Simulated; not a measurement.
TiRuN2: results and run times by method

The system is a crystal of composition TiRuN2. A run at the r²SCAN level (4 atoms, 12×12×12 k mesh) finished in 18 s, on 1 thread of an Intel Xeon at 2.7 GHz. Every run below took under a minute.

Cell: 4 atoms, space group R-3m, edges of 4.785 Å, angles of 38.7°, 9.63 Å³ per atom. Single points with forces and stress, run with an electronic-structure code. Settings: a 12×12×12 k mesh; no spin polarisation. Each one ran with 1 thread of an Intel Xeon at 2.7 GHz.

Method  Basis        Gap (eV)  Pressure (GPa)  Largest force (eV/Å)  Wall time  Notes
PBE     PAW, 420 eV  none      0.0             0.000                 54 s       also bands on a path, DOS, Bader charges, populations and fields on a grid
r²SCAN  PAW, 500 eV  none      −3.5            0.206                 18 s

No ratio is drawn from the two times, since the runs differ in settings.

The r²SCAN run was launched with:
    dft run input.yaml --threads 1 --pin off --max-ram 2560MiB --backend cpu --events-out ev --progress --plain --runs-dir out

Times are wall-clock times, each measured once on a host shared with other jobs, which makes it rough. The times of the program are those of a development build of December 2026. The results hold for the settings shown, and need not be converged.
